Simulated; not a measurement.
Timings for GaNHOCl: r²SCAN, CCSD(T) and more

GaNHOCl (SMILES O=[NH+][Ga][Cl]) has 5 atoms, and is taken here with a charge of +1 and with spin multiplicity 2. A run at the CCSD(T)/def2-SVP level (83 basis functions) took 20 s, on 1 thread of an Intel Xeon 6975P-C (Granite Rapids).

Neighbour distances: Ga–Cl 2.06 Å, Ga–N 1.90 Å, N–O 1.24 Å, N–H 1.03 Å. Single points, computed with an electronic-structure code. Settings: unrestricted. Each run used 1 thread of an Intel Xeon 6975P-C (Granite Rapids).

Method   Basis                       Energy (hartree)  Correlation energy (hartree)  Wall time  Notes
PBE0     def2-TZVPD (186 functions)  −2514.82110       –                             11 s       also forces
MP2      def2-TZVPP (166 functions)  −2513.18598       −0.78474                      17 s       16 frozen orbitals
CCSD(T)  def2-SVP (83 functions)     −2512.51746       −0.68478                      20 s       16 frozen orbitals

No ratio to PBE0/def2-TZVPD is drawn for MP2/def2-TZVPP or CCSD(T)/def2-SVP, since the runs differ in settings.

Another geometry was used too. Neighbour distances: Ga–Cl 2.12 Å, Ga–N 2.29 Å, N–O 1.20 Å, N–H 1.05 Å. Single point, computed with an electronic-structure code. Settings: def2-SVP (83 functions); unrestricted; no search from other starts. r²SCAN-D4 took 2.3 s on 1 thread of an Intel Xeon 6975P-C (Granite Rapids). Result: energy −2514.69629 hartree.

The CCSD(T)/def2-SVP run was launched with:
    dft run input.yaml --threads 1 --pin off --max-ram 2610MiB --events-out events.jsonl --progress --plain --runs-dir runs

Each time is the wall time of a single run on a host shared with other jobs, which makes it rough. The program was a development build of December 2026, and later builds may differ in speed. Unless noted, its times include a search for a lower state from other starts. The results hold for the settings shown, and need not be converged.
